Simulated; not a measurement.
# How long does CCSD(T) take for Li5Al3?

Li5Al3 has 8 atoms, and is taken here as neutral and with spin multiplicity 1. A run at the CCSD(T)/def2-TZVPP level (221 basis functions) needed 53 s, on 4 threads of an Arm Neoverse V2, building on an earlier run. Every run below took under a minute.

Neighbour distances: Al–Al 2.60 to 2.74 Å, Li–Al 2.56 to 2.93 Å. Single points, computed with an electronic-structure code. Settings: no search from other starts; started from an earlier run. Each run used 4 threads of an Arm Neoverse V2.

| Method | Basis | Energy (hartree) | Correlation energy (hartree) | HOMO–LUMO gap (eV) | Dipole (D) | Wall time | Notes |
| --- | --- | --- | --- | --- | --- | --- | --- |
| BLYP-D4 | def2-TZVP (181 functions) | −764.93833 | – | 0.89 | – | 2.3 s |  |
| PBE-D4 | def2-TZVP (181 functions) | −764.44802 | – | 1.01 | 4.21 | 2.4 s | also forces |
| B97M-V | def2-TZVP (181 functions) | −764.89607 | – | 1.04 | – | 9.0 s |  |
| r²SCAN-D4 | def2-TZVP (181 functions) | −764.84422 | – | 1.17 | – | 4.4 s |  |
| PBE0-D4 | def2-TZVP (181 functions) | −764.52358 | – | 2.03 | – | 3.2 s |  |
| CCSD(T) | def2-TZVPP (221 functions) | −763.55111 | −0.55944 | – | – | 53 s | 15 frozen orbitals |

No ratio to PBE-D4/def2-TZVP is drawn for the higher levels, since the runs differ in settings.

The CCSD(T)/def2-TZVPP run was launched with `dft run in.yaml --threads 4 --pin off --events-out ev --progress --plain --max-ram 3916MiB`.

Times are wall-clock times, each measured once on a host shared with other jobs, which makes it rough. The program was a development build of December 2026, and later builds may differ in speed. The results hold for the settings shown, and need not be converged.
